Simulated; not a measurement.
The cost of calculations on C2H5FZn

C2H5FZn (SMILES [CH3][Zn][CH2]F) has 9 atoms, and is taken here as neutral and with spin multiplicity 1. A run at the CCSD(T)/def2-TZVPP level (227 basis functions) finished in 39 s, on 4 threads of an Intel Xeon 6975P-C (Granite Rapids). Every run below took under a minute.

Neighbour distances: Zn–C 1.94 to 1.97 Å, C–F 1.40 Å, C–H 1.09 to 1.10 Å. Single points, computed with an electronic-structure code. Each run used 4 threads of an Intel Xeon 6975P-C (Granite Rapids).

Method     Basis                       Energy (hartree)  Correlation energy (hartree)  HOMO–LUMO gap (eV)  Dipole (D)  Wall time  Notes
PBE-D4     def2-TZVPP (227 functions)  −1958.04000       –                             4.68                1.70        1.6 s      also forces
r²SCAN-D4  def2-TZVPP (227 functions)  −1958.40302       –                             5.26                1.78        2.8 s      also forces
B3LYP-D4   def2-TZVPP (227 functions)  −1958.57475       –                             6.21                1.87        2.6 s      also forces
PBE0-D4    def2-TZVPP (227 functions)  −1958.06731       –                             6.71                –           1.7 s
ωB97X-V    def2-TZVPP (227 functions)  −1958.28164       –                             10.78               –           4.3 s
B2PLYP     def2-TZVPP (227 functions)  −1958.09794       –                             –                   –           3.3 s      12 frozen orbitals
MP2        def2-QZVPP (421 functions)  −1957.17551       −1.20355                      –                   –           13 s       12 frozen orbitals
CCSD(T)    def2-TZVPP (227 functions)  −1957.05671       −1.13438                      –                   –           39 s       12 frozen orbitals

With matching settings and hardware, r²SCAN-D4/def2-TZVPP took about 1.8 times as long as PBE-D4/def2-TZVPP, and B3LYP-D4/def2-TZVPP about 1.7 times. No ratio to PBE-D4/def2-TZVPP is drawn for the other higher levels, since the runs differ in settings.

The CCSD(T)/def2-TZVPP run was launched with:
    dft run in.yaml --threads 4 --pin off --events-out ev --progress --plain --max-ram 10444MiB

Each time is the wall time of a single run on a shared host, where other jobs can slow it. The times of the program are those of a development build of December 2026. Unless noted, its times include a search for a lower state from other starts. The results hold for the settings shown, and need not be converged.
